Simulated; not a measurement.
# Timings for Ga8As9H24: PBE, PBE0 and more

Ga8As9H24 has 41 atoms, and is taken here with a charge of +2 and with spin multiplicity 2. A run at the PBE0-D4/def2-TZVP level (960 basis functions) took 23 s, on one NVIDIA H100 GPU and 11 threads of an AMD EPYC 7R13 (Zen 3).

Neighbour distances: Ga–As 2.43 to 2.57 Å, As–H 1.52 to 1.53 Å, Ga–H 1.57 to 1.59 Å. Single points, computed with an electronic-structure code. Settings: def2-TZVP (960 functions); unrestricted; no search from other starts; density fitting. Each one ran with one NVIDIA H100 GPU and 11 threads of an AMD EPYC 7R13 (Zen 3).
- PBE-D4 (started from an earlier run): 9.5 s; energy −35530.65763 hartree
- LC-ωPBE (started from an earlier run): 23 s; energy −35531.21351 hartree
- PBE0-D4: 23 s; energy −35531.57485 hartree

No ratio to PBE-D4 is drawn for LC-ωPBE or PBE0-D4, because of different settings or a start from an earlier run.

The PBE0-D4 run was launched with `dft run in.yaml --threads 11 --pin off --events-out ev --progress --plain --max-ram 166912MiB --backend cuda --devices 0, --max-vram 75GiB`.

Each time is the wall time of a single run on a shared host, where other jobs can slow it. The times of the program are those of a development build of December 2026. Results belong to these settings; their convergence is not shown here.
